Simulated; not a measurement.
# What PBE and r²SCAN cost for CuO2

The system is a crystal of composition CuO2. A relaxation of cell and atoms at the r²SCAN level (3 atoms, 6×6×6 k mesh) finished in 1.7 min, on 1 thread of an Arm Neoverse N1.

Starting cell: 3 atoms, space group R-3m, edges of 4.868 Å, angles of 35.2°, 11.42 Å³ per atom. Relaxations of cell and atoms, computed with an electronic-structure code. Further output: populations. Settings: spin-polarised.

| Method | Basis | k mesh | Relaxed volume (Å³/atom) | Gap (eV) | Net moment (μB) | Wall time | Hardware |
| --- | --- | --- | --- | --- | --- | --- | --- |
| PBE | PAW, 420 eV | 18×18×18 | 12.36 | none | 0.99 | 11 min | 1 thread, Intel Xeon 6975P-C (Granite Rapids) |
| r²SCAN | PAW, 500 eV | 6×6×6 | 10.54 | none | 1.01 | 1.7 min | 1 thread, Arm Neoverse N1 |

No cost ratio is given, since the runs differ in hardware and settings.

The r²SCAN run was launched with `dft run input.yaml --threads 1 --pin off --max-ram 3072MiB --backend cpu --events-out ev --progress --plain --runs-dir out`.

Each time is the wall time of a single run on a shared host, where other jobs can slow it. The program was a development build of December 2026, and later builds may differ in speed. With spin, its times can include a search for a lower state. Some runs may not have reached the lowest state. Results belong to these settings; their convergence is not shown here.
